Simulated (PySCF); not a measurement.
# C4H3F5O at 2 levels of theory: results, times and hardware

C4H3F5O (SMILES FC(F)OC=CC(F)(F)F) has 13 atoms, and is taken here as neutral and with spin multiplicity 1. A TDDFT calculation at the PBE0/def2-SVPD level (242 basis functions) needed 54 s in PySCF, on 1 thread of an Arm Neoverse V1.

Neighbour distances: C–F 1.33 to 1.35 Å, C–O 1.36 Å, C–C 1.33 to 1.50 Å, C–H 1.07 to 1.11 Å. TDDFT calculation with polarisability and fields on a grid, computed with PySCF 2.14.0 (with in-house routines). Settings: def2-SVPD (242 functions); density fitting. PBE0 (6 singlets and 2 triplets) took 54 s on 1 thread of an Arm Neoverse V1. Result: lowest singlet excitation 6.90 eV, HOMO–LUMO gap 7.28 eV.

Another geometry was used too. Neighbour distances: C–F 1.33 to 1.35 Å, C–O 1.36 Å, C–C 1.33 to 1.50 Å, C–H 1.08 to 1.11 Å. NMR calculation, run with PySCF 2.14.0 (with in-house routines). Settings: pcSseg-1 (185 functions); density fitting. KT2 took 42 s on 1 thread of an Intel Xeon Platinum 8488C (Sapphire Rapids). Result: mean C shielding 60.0 ppm, mean H shielding 25.53 ppm, HOMO–LUMO gap 5.13 eV.

Times are wall-clock times, each measured once on a host shared with other jobs, which makes it rough. The results hold for the settings shown, and need not be converged.
